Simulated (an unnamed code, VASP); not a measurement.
# How long does r²SCAN take for Na5Li3S4?

The system is a periodic cell of composition Na5Li3S4. A run at the r²SCAN level (96 atoms, 1×1×1 shifted k mesh) took 11 s in the unnamed code, on one NVIDIA H100 GPU and 4 threads of an AMD EPYC 7R13 (Zen 3).

Cell: 96 atoms, space group P1, edges of 12.511 Å, angles of 90°, 20.40 Å³ per atom. Single point with forces, populations, fields on a grid and analysis of states, computed with the unnamed code. Settings: plane waves to 500 eV with PAW; a 1×1×1 shifted k mesh; no spin polarisation; symmetry off. r²SCAN took 11 s on one NVIDIA H100 GPU and 4 threads of an AMD EPYC 7R13 (Zen 3). Result: gap 3.88 eV, largest force 0.073 eV/Å.

The cell is the same as above. Single point with forces, stress and fields on a grid, run with VASP 6.6.1. Settings: plane waves to 880 eV with PAW (Li_sv, Na_pv, S); a 1×1×1 shifted k mesh; no spin polarisation; symmetry off; PBEsol, with 4 MPI ranks on an AMD EPYC 7R13 (Zen 3). Result: gap 3.22 eV, pressure 0.0 GPa, largest force 0.039 eV/Å.

The r²SCAN run was launched with `dft run in.yaml --threads 4 --pin off --max-ram 42750MiB --runs-dir r --events-out ev --progress --plain --backend cuda --devices 0, --max-vram 37GiB`.

Times are wall-clock times, each measured once on a shared host, where other jobs can slow it. Other jobs may have used the GPU too. The unnamed code was a development build of December 2026, and later builds may differ in speed. Gaps are read on the k mesh, which can miss the band edges. The results hold for the settings shown, and need not be converged.
